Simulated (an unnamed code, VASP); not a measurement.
# The cost of calculations on Ti3As

The system is a crystal of composition Ti3As. A run at the PBE0 level (8 atoms, 2×2×2 k mesh) took 22 min in VASP, with 1 MPI rank on an AMD EPYC 7R13 (Zen 3).

Starting cell: 8 atoms, space group Pm-3n, edges of 5.022 Å, angles of 90°, 15.83 Å³ per atom. Relaxations of cell and atoms, computed with the unnamed code. Settings: an 8×8×8 k mesh; no spin polarisation.
- PBE (plane waves to 420 eV with PAW): relaxed volume 15.85 Å³/atom, no gap
- r²SCAN (plane waves to 500 eV with PAW): relaxed volume 15.66 Å³/atom, no gap

Another cell: 8 atoms, space group Pm-3n, edges of 5.050 Å, angles of 90°, 16.10 Å³ per atom. Single point, run with VASP 6.6.1. Settings: plane waves to 400 eV with PAW (As, Ti_sv); a 2×2×2 k mesh; no spin polarisation. PBE0 took 22 min with 1 MPI rank on an AMD EPYC 7R13 (Zen 3). Result: no gap, pressure −7.3 GPa.

The time of PBE0 includes a first step with PBE, which took 24 s. A busy host probably lengthened the run of PBE0.

Each step of the PBE0 run was launched with `mpirun -np 1 vasp_std > vasp.out`.

Each time is the wall time of a single run on a host shared with other jobs, which makes it rough. The 2×2×2 mesh is coarse, and a denser one would cost more. Results belong to these settings; their convergence is not shown here.
